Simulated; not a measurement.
# How long does r²SCAN take for GeSiNH2F2?

GeSiNH2F2 (SMILES N[Si](F)=[Ge][F]) has 7 atoms, and is taken here as neutral and with spin multiplicity 2. A run at the r²SCAN-D4/def2-SVP level (102 basis functions) finished in 1.8 s, on 2 threads of an Intel Xeon 6975P-C (Granite Rapids).

Neighbour distances include: Ge–Si 2.36 Å, Ge–F 1.84 Å, Si–F 1.63 Å, Si–N 1.71 Å. Single points, computed with an electronic-structure code. Settings: unrestricted. Hardware for each run: 2 threads of an Intel Xeon 6975P-C (Granite Rapids).
- r²SCAN-D4 (def2-SVP, 102 functions; no search from other starts): 1.8 s; energy −2621.51681 hartree
- HF (STO-3G, 44 functions): 0.36 s; energy −2588.29004 hartree

No cost ratio is given, since the runs differ in settings.

The r²SCAN-D4/def2-SVP run was launched with `dft run input.yaml --threads 2 --pin off --max-ram 4350MiB --events-out events.jsonl --progress --plain --runs-dir runs`.

Times are wall-clock times, each measured once on a host shared with other jobs, which makes it rough. The times of the program are those of a development build of December 2026. Unless noted, its times include a search for a lower state from other starts. The results hold for the settings shown, and need not be converged.
